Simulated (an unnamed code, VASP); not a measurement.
# TiCd at 2 levels of theory: results, times and hardware

The system is a crystal of composition TiCd. A relaxation of cell and atoms at the r²SCAN level (2 atoms, 6×6×6 k mesh) needed 18 s in the unnamed code, on 1 thread of an Intel Xeon Platinum 8259CL (Cascade Lake).

Starting cell: 2 atoms, space group Pm-3m, edges of 3.131 Å, angles of 90°, 15.35 Å³ per atom. Relaxation of cell and atoms, run with the unnamed code. Settings: plane waves to 500 eV with PAW; a 6×6×6 k mesh; no spin polarisation. r²SCAN took 18 s on 1 thread of an Intel Xeon Platinum 8259CL (Cascade Lake). Result: relaxed volume 18.44 Å³/atom, no gap.

Starting cell: 2 atoms, space group Pm-3m, edges of 3.311 Å, angles of 90°, 18.15 Å³ per atom. Relaxation of cell and atoms, run with VASP 6.6.1. Settings: plane waves to 500 eV with PAW (Cd, Ti_sv); a 12×12×12 k mesh; no spin polarisation; PBE. Result: relaxed volume 18.90 Å³/atom, no gap.

A busy host probably lengthened the run of PBE.

The r²SCAN run was launched with `dft run input.yaml --threads 1 --pin off --max-ram 2560MiB --backend cpu --events-out ev --progress --plain --runs-dir out`.

Each time is the wall time of a single run on a host shared with other jobs, which makes it rough. The unnamed code was a development build of December 2026, and later builds may differ in speed. The results hold for the settings shown, and need not be converged.
